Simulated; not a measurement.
# Timings for C8H5NO: r²SCAN, CCSD(T) and more

C8H5NO (SMILES C#Cc1ccc(C=O)nc1) has 15 atoms, and is taken here as neutral and with spin multiplicity 1. A run at the CCSD(T)/def2-SVP level (165 basis functions) needed 1.8 min, on 2 threads of an Intel Xeon at 2.7 GHz. Every run below took under five minutes.

Neighbour distances: C–O 1.21 Å, C–N 1.33 to 1.34 Å, C–C 1.21 to 1.49 Å, C–H 1.07 to 1.12 Å. Single points, run with an electronic-structure code. Each one ran with 2 threads of an Intel Xeon at 2.7 GHz.

| Method | Basis | Energy (hartree) | Correlation energy (hartree) | Wall time | Notes |
| --- | --- | --- | --- | --- | --- |
| MP2 | def2-TZVPP (380 functions) | −436.90134 | −1.64674 | 28 s | 10 frozen orbitals |
| CCSD(T) | def2-SVP (165 functions) | −436.21827 | −1.45274 | 1.8 min | 10 frozen orbitals |

No ratio is drawn from the two times, since the runs differ in settings.

Another geometry was used too. Neighbour distances: C–O 1.20 Å, C–N 1.31 to 1.33 Å, C–C 1.20 to 1.47 Å, C–H 1.05 to 1.10 Å. Single point, run with an electronic-structure code. Settings: def2-SVP (165 functions); no search from other starts. r²SCAN-D4 took 3.9 s on 2 threads of an Intel Xeon at 2.7 GHz. Result: energy −437.18534 hartree, HOMO–LUMO gap 2.95 eV.

The CCSD(T)/def2-SVP run was launched with `dft run input.yaml --threads 2 --pin off --max-ram 5220MiB --events-out events.jsonl --progress --plain --runs-dir runs`.

Each time is the wall time of a single run on a shared host, where other jobs can slow it. The program was a development build of December 2026, and later builds may differ in speed. Unless noted, its times include a search for a lower state from other starts. Results belong to these settings; their convergence is not shown here.
